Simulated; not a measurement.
# What PBE and PBE0 cost for VNHF3

VNHF3 has 6 atoms, and is taken here with a charge of +1 and with spin multiplicity 2. A run at the PBE0-D4/def2-TZVP level (175 basis functions) needed 5.5 s, on 4 threads of an Intel Xeon 6975P-C (Granite Rapids), building on an earlier run. Every run below took under a minute.

Neighbour distances: V–F 1.73 Å, V–N 1.61 Å, N–H 1.03 Å. Single points, run with an electronic-structure code. Settings: def2-TZVP (175 functions); unrestricted; no search from other starts; started from an earlier run. Hardware for each run: 4 threads of an Intel Xeon 6975P-C (Granite Rapids).
- PBE-D4: 3.7 s; energy −1298.27465 hartree
- r²SCAN-D4: 12 s; energy −1298.64266 hartree
- PBE0-D4: 5.5 s; energy −1298.21343 hartree

No ratio to PBE-D4 is drawn for r²SCAN-D4 or PBE0-D4, because of a start from an earlier run.

The PBE0-D4 run was launched with `dft run in.yaml --threads 4 --pin off --events-out ev --progress --plain --max-ram 3916MiB`.

Each time is the wall time of a single run on a shared host, where other jobs can slow it. The program was a development build of December 2026, and later builds may differ in speed. The results hold for the settings shown, and need not be converged.
